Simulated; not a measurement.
# The cost of calculations on C2H6N

C2H6N has 9 atoms, and is taken here with a charge of −1 and with spin multiplicity 1. A run at the CCSD(T)/def2-TZVPPD level (213 basis functions) took 68 s, on 2 threads of an Arm Neoverse V2. Every run below took under five minutes.

Neighbour distances: C–N 1.30 Å, N–H 1.03 Å, C–H 1.09 to 1.14 Å. No bond of normal length joins CH2N and CH4, which come within 2.22 Å. Single points, computed with an electronic-structure code. Settings: def2-TZVPPD (213 functions). Hardware for each run: 2 threads of an Arm Neoverse V2.
- PBE-D4: 2.0 s; energy −134.37468 hartree
- r²SCAN-D4: 3.4 s; energy −134.46427 hartree
- B3LYP-D4: 2.7 s; energy −134.57257 hartree
- PBE0-D4: 2.4 s; energy −134.38312 hartree, HOMO–LUMO gap 2.49 eV
- ωB97M-V: 8.0 s; energy −134.47877 hartree
- CCSD(T) (3 frozen orbitals): 68 s; energy −134.27033 hartree, correlation energy −0.64232 hartree

On like hardware and at like settings, r²SCAN-D4 took about 1.7 times as long as PBE-D4, ωB97M-V about 4.0 times and CCSD(T) about 34 times. The highest filled level lies above zero in at least one run, where the extra charge is then held only by the finite basis.

The CCSD(T) run was launched with `dft run in.yaml --threads 2 --pin off --events-out ev --progress --plain --max-ram 4352MiB`.

Each time is the wall time of a single run on a host shared with other jobs, which makes it rough. The times of the program are those of a development build of December 2026. Unless noted, its times include a search for a lower state from other starts. The results hold for the settings shown, and need not be converged.
